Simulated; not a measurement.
# CH4GeNZn at 2 levels of theory: results, times and hardware

CH4GeNZn (SMILES C=[N+]=[GeH][ZnH]) has 8 atoms, and is taken here with a charge of +1 and with spin multiplicity 1. A run at the r²SCAN-D4/def2-SVP level (111 basis functions) took 1.0 s, on 2 threads of an Intel Xeon 6975P-C (Granite Rapids). Every run below took under ten seconds.

Neighbour distances include: Zn–Ge 2.54 Å, Ge–N 1.72 Å, C–N 1.25 Å, Ge–H 1.53 Å. Single points, run with an electronic-structure code. Each one ran with 2 threads of an Intel Xeon 6975P-C (Granite Rapids).

| Method | Basis | Energy (hartree) | HOMO–LUMO gap (eV) | Wall time | Notes |
| --- | --- | --- | --- | --- | --- |
| r²SCAN-D4 | def2-SVP (111 functions) | −3950.69990 | 3.83 | 1.0 s | no search from other starts |
| HF | STO-3G (50 functions) | −3902.24467 | – | 0.79 s |  |

No cost ratio is given, since the runs differ in settings.

The r²SCAN-D4/def2-SVP run was launched with `dft run input.yaml --threads 2 --pin off --max-ram 4350MiB --events-out events.jsonl --progress --plain --runs-dir runs`.

Each time is the wall time of a single run on a shared host, where other jobs can slow it. The times of the program are those of a development build of December 2026. Unless noted, its times include a search for a lower state from other starts. Results belong to these settings; their convergence is not shown here.
